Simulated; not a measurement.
# Timings for C3H9CeN6: PBE, PBE0 and more

C3H9CeN6 has 19 atoms, and is taken here with a charge of +1 and with spin multiplicity 3, which need not be its ground state. A run at the PBE0-D4/def2-TZVP level (426 basis functions) finished in 5.4 min, on 4 threads of an Arm Neoverse V1. Every run below took under ten minutes.

Neighbour distances include: Ce–N 2.48 Å, Ce–C 2.88 Å, C–N 1.33 Å, N–H 1.02 Å. Single points, run with an electronic-structure code. Settings: def2-TZVP (426 functions); unrestricted; no search from other starts; core potential. Each run used 4 threads of an Arm Neoverse V1.
- PBE-D4 (started from an earlier run): 79 s; energy −922.85444 hartree
- PBE0-D4: 5.4 min; energy −922.83472 hartree
- r²SCAN0-D4 (started from an earlier run): 7.3 min; energy −923.11534 hartree

No ratio to PBE-D4 is drawn for PBE0-D4 or r²SCAN0-D4, because of different settings or a start from an earlier run.

The PBE0-D4 run was launched with `dft run in.yaml --threads 4 --pin off --events-out ev --progress --plain --max-ram 6963MiB`.

Each time is the wall time of a single run on a shared host, where other jobs can slow it. The times of the program are those of a development build of December 2026. The results hold for the settings shown, and need not be converged.
